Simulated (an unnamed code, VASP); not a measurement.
# BaH6Te at 2 levels of theory: results, times and hardware

The system is a crystal of composition BaH6Te. A relaxation of cell and atoms at the r²SCAN+rVV10 level (8 atoms, 8×8×4 k mesh) needed 1.8 min in the unnamed code, on 4 threads of an Arm Neoverse V1.

Starting cell: 8 atoms, space group C2/m, edges of 5.398, 4.717 and 6.778 Å, angles of 63.1°, 90° and 55.1°, 14.75 Å³ per atom. Relaxation of cell and atoms, computed with the unnamed code. Settings: plane waves to 500 eV with PAW; an 8×8×4 k mesh; no spin polarisation. r²SCAN+rVV10 took 1.8 min on 4 threads of an Arm Neoverse V1. Result: relaxed volume 15.22 Å³/atom, gap 1.14 eV.

The cell is the same as at the start above. Single point with forces and stress, computed with VASP 6.6.1. Settings: plane waves to 500 eV with PAW (Ba_sv, H, Te); a 6×6×4 k mesh; no spin polarisation; PBEsol, with 1 MPI rank on an Intel Xeon (Emerald Rapids). Result: gap 0.71 eV, pressure 0.4 GPa, largest force 0.012 eV/Å.

The r²SCAN+rVV10 run was launched with `dft run input.yaml --threads 4 --pin off --max-ram 4608MiB --backend cpu --events-out ev --progress --plain --runs-dir out`.

Times are wall-clock times, each measured once on a host shared with other jobs, which makes it rough. The times of the unnamed code are those of a development build of December 2026. Gaps are read on the k mesh, which can miss the band edges. The results hold for the settings shown, and need not be converged.
